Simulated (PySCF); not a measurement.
C8H4F3O2 at 2 levels of theory: results, times and hardware

C8H4F3O2 (SMILES [O-]C(O)=C1C=C=C(C(F)(F)F)C=C1) has 17 atoms, and is taken here with a charge of −1 and with spin multiplicity 1. An NMR calculation at the PBE0/pcSseg-1 level (241 basis functions) finished in 55 s in PySCF, on 1 thread of an Intel Xeon Platinum 8488C (Sapphire Rapids).

Neighbour distances include: C–F 1.33 to 1.36 Å, C–O 1.21 to 1.36 Å, C–C 1.38 to 1.51 Å, O–H 0.97 Å. NMR calculation, computed with PySCF 2.14.0 (with in-house routines). Settings: pcSseg-1 (241 functions); density fitting. PBE0 took 55 s on 1 thread of an Intel Xeon Platinum 8488C (Sapphire Rapids). Result: mean C shielding 30.2 ppm, mean H shielding 24.14 ppm, HOMO–LUMO gap 2.87 eV.

The geometry is the same as above. Single point, run with PySCF 2.14.0 (with in-house routines). Settings: ma-def2-SVP (254 functions); density fitting. ωB97X-D3(BJ) took 35 s on 1 thread of an Intel Xeon Platinum 8488C (Sapphire Rapids). Result: energy −756.90743 hartree, HOMO–LUMO gap 7.28 eV.

Each time is the wall time of a single run on a host shared with other jobs, which makes it rough. Results belong to these settings; their convergence is not shown here.
